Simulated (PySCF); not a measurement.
# CF2OSe: results and run times by method

CF2OSe (SMILES F[Se]F.[C-]#[O+]) has 5 atoms, and is taken here as neutral and with spin multiplicity 1. An NMR calculation at the PBE0/pcSseg-2 level (207 basis functions) took 20 s in PySCF, on 1 thread of an Intel Xeon 6975P-C (Granite Rapids). Every run below took under a minute.

Neighbour distances: Se–F 1.76 Å, C–O 1.13 Å. No bond of normal length joins SeF2 and CO, which come within 3.01 Å. NMR calculation with field gradients and a triplet excitation, computed with PySCF 2.14.0 (with in-house routines). Settings: pcSseg-2 (207 functions); density fitting. PBE0 took 20 s on 1 thread of an Intel Xeon 6975P-C (Granite Rapids). Result: mean C shielding −21.7 ppm, HOMO–LUMO gap 4.85 eV.

Another geometry was used too. Neighbour distances: Se–F 1.76 Å, C–O 1.13 Å. No bond of normal length joins SeF2 and CO, which come within 3.02 Å. TDDFT calculation with polarisability, computed with PySCF 2.14.0 (with in-house routines). Settings: def2-SVPD (130 functions); density fitting. CAM-B3LYP (6 singlets and 2 triplets) took 15 s on 1 thread of an Arm Neoverse V2. Result: lowest singlet excitation 2.90 eV, HOMO–LUMO gap 7.31 eV.

Each time is the wall time of a single run on a host shared with other jobs, which makes it rough. The results hold for the settings shown, and need not be converged.
